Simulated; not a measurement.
# Timings for CH5NNaS: r²SCAN, CCSD(T) and more

CH5NNaS (SMILES NC[SH+][Na]) has 9 atoms, and is taken here with a charge of +1 and with spin multiplicity 1. A run at the CCSD(T)/def2-TZVP level (161 basis functions) finished in 98 s, on 2 threads of an AMD EPYC (Zen 3). Every run below took under five minutes.

Neighbour distances include: Na–S 2.70 Å, C–S 2.03 Å, C–N 1.37 Å, S–H 1.35 Å. Single points, run with an electronic-structure code. Each one ran with 2 threads of an AMD EPYC (Zen 3).
- PBE0 (def2-TZVPD, 200 functions; also forces): 17 s; energy −655.86759 hartree, HOMO–LUMO gap 5.64 eV
- CCSD(T) (def2-TZVP, 161 functions; 8 frozen orbitals): 98 s; energy −655.28341 hartree, correlation energy −0.78688 hartree

No ratio is drawn from the two times, since the runs differ in settings.

Another geometry was used too. Neighbour distances include: Na–S 2.81 Å, C–S 1.96 Å, C–N 1.37 Å, S–H 1.33 Å. Single point, run with an electronic-structure code. Settings: def2-SVP (86 functions); no search from other starts. r²SCAN-D4 took 3.6 s on 2 threads of an AMD EPYC (Zen 3). Result: energy −655.80364 hartree.

The CCSD(T)/def2-TZVP run was launched with `dft run input.yaml --threads 2 --pin off --max-ram 4350MiB --events-out events.jsonl --progress --plain --runs-dir runs`.

Each time is the wall time of a single run on a host shared with other jobs, which makes it rough. The times of the program are those of a development build of December 2026. Unless noted, its times include a search for a lower state from other starts. The results hold for the settings shown, and need not be converged.
